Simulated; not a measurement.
How long does CCSD(T) take for NiN2H6I2?

NiN2H6I2 has 11 atoms, and is taken here as neutral and with spin multiplicity 1. A run at the CCSD(T)/def2-SVP level (141 basis functions) finished in 23 s, on 4 threads of an AMD EPYC 9B45 (Zen 5), building on an earlier run.

Neighbour distances: Ni–I 2.53 Å, Ni–N 1.91 Å, N–H 1.02 to 1.03 Å. Single points, computed with an electronic-structure code. Settings: no search from other starts; core potential; started from an earlier run. Each run used 4 threads of an AMD EPYC 9B45 (Zen 5).

Method      Basis                      Energy (hartree)  Correlation energy (hartree)  HOMO–LUMO gap (eV)  Dipole (D)  Wall time  Notes
PBE-D4      def2-TZVP (243 functions)  −2216.71511       –                             1.18                0.02        1.6 s      also forces
r²SCAN-D4   def2-TZVP (243 functions)  −2217.25845       –                             1.55                –           2.3 s
HF          def2-TZVP (243 functions)  −2212.72274       –                             11.28               –           4.0 s
PBE0-D4     def2-TZVP (243 functions)  −2216.75105       –                             4.04                –           2.6 s
r²SCAN0-D4  def2-TZVP (243 functions)  −2217.12476       –                             4.36                –           3.3 s
r²SCANh-D4  def2-TZVP (243 functions)  −2217.20321       –                             2.72                –           3.1 s
MP2         def2-TZVP (243 functions)  −2214.79550       −2.07272                      –                   –           4.3 s      15 frozen orbitals
CCSD(T)     def2-SVP (141 functions)   −2213.45446       −1.07888                      –                   –           23 s       15 frozen orbitals

No ratio to PBE-D4/def2-TZVP is drawn for the higher levels, since the runs differ in settings.

The CCSD(T)/def2-SVP run was launched with:
    dft run in.yaml --threads 4 --pin off --events-out ev --progress --plain --max-ram 4787MiB

Times are wall-clock times, each measured once on a host shared with other jobs, which makes it rough. The times of the program are those of a development build of December 2026. The results hold for the settings shown, and need not be converged.
